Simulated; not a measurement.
# C6H16InN at 3 levels of theory: results, times and hardware

C6H16InN has 24 atoms, and is taken here as neutral and with spin multiplicity 3, which need not be its ground state. A run at the PBE0-D4/def2-TZVP level (363 basis functions) needed 25 s, on 4 threads of an Intel Xeon 6975P-C (Granite Rapids).

Neighbour distances include: In–N 2.06 Å, In–C 2.18 Å, C–N 1.43 Å, C–C 1.53 Å. Single points, computed with an electronic-structure code. Settings: def2-TZVP (363 functions); unrestricted; no search from other starts; core potential. Each run used 4 threads of an Intel Xeon 6975P-C (Granite Rapids).

| Method | Energy (hartree) | Wall time | Notes |
| --- | --- | --- | --- |
| PBE-D4 | −482.72498 | 8.0 s | started from an earlier run |
| r²SCAN-D4 | −483.00974 | 14 s | started from an earlier run |
| PBE0-D4 | −482.76709 | 25 s |  |

No ratio to PBE-D4 is drawn for r²SCAN-D4 or PBE0-D4, because of different settings or a start from an earlier run.

The PBE0-D4 run was launched with `dft run in.yaml --threads 4 --pin off --events-out ev --progress --plain --max-ram 6963MiB`.

Times are wall-clock times, each measured once on a host shared with other jobs, which makes it rough. The times of the program are those of a development build of December 2026. The results hold for the settings shown, and need not be converged.
